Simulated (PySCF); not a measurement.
# The cost of calculations on GeHOBr3

GeHOBr3 has 6 atoms, and is taken here as neutral and with spin multiplicity 1. A run at the CCSD(T)/def2-TZVP level (229 basis functions) finished in 15 min in PySCF, on 4 threads of an Arm Neoverse V1.

Neighbour distances: Ge–Br 2.27 to 2.29 Å, Ge–O 1.75 Å, O–H 0.96 Å. Single points, run with PySCF 2.14.0. Settings: def2-TZVPP (237 functions); density fitting. Each one ran with 2 threads of an Intel Xeon 6975P-C (Granite Rapids).

| Method | Energy (hartree) | HOMO–LUMO gap (eV) | Dipole (D) | Wall time | Notes |
| --- | --- | --- | --- | --- | --- |
| PBE-D4 | −9873.95683 | 4.23 | 1.18 | 19 s |  |
| SVWN5 | −9861.20104 | 4.08 | 1.21 | 16 s |  |
| r²SCAN-D4 | −9875.41589 | 4.77 | 1.22 | 25 s |  |
| B3LYP-D4 | −9875.63690 | 5.84 | 1.20 | 14 s |  |
| PBE0-D4 | −9874.27576 | 6.43 | 1.21 | 14 s |  |
| ωB97M-V | −9874.93781 | 10.59 | 1.21 | 52 s |  |
| PBE-QIDH | −9872.83459 | – | – | 14 s | 57 frozen orbitals |

On like hardware and at like settings, r²SCAN-D4 took about 1.3 times as long as PBE-D4, and B3LYP-D4 about 0.72 times. A ratio under one can come from fewer iterations or a quieter host. No ratio to PBE-D4 is drawn for PBE0-D4, ωB97M-V or PBE-QIDH, because of possibly different loads on the hosts.

Neighbour distances: Ge–Br 2.27 to 2.29 Å, Ge–O 1.75 Å, O–H 0.96 Å. Single points, computed with PySCF 2.14.0. Settings: density fitting. Each one ran with 4 threads of an Arm Neoverse V1.

| Method | Basis | Energy (hartree) | Correlation energy (hartree) | Wall time | Notes |
| --- | --- | --- | --- | --- | --- |
| MP2 | def2-TZVPP (237 functions) | −9869.23295 | −0.96323 | 11 s | 52 frozen orbitals |
| CCSD(T) | def2-TZVP (229 functions) | −9869.30350 | −1.03542 | 15 min | 52 frozen orbitals |

No ratio is drawn from the two times, since the runs differ in settings.

The CCSD(T)/def2-TZVP run was launched with `python input.py`.

Times are wall-clock times, each measured once on a host shared with other jobs, which makes it rough. Results belong to these settings; their convergence is not shown here.
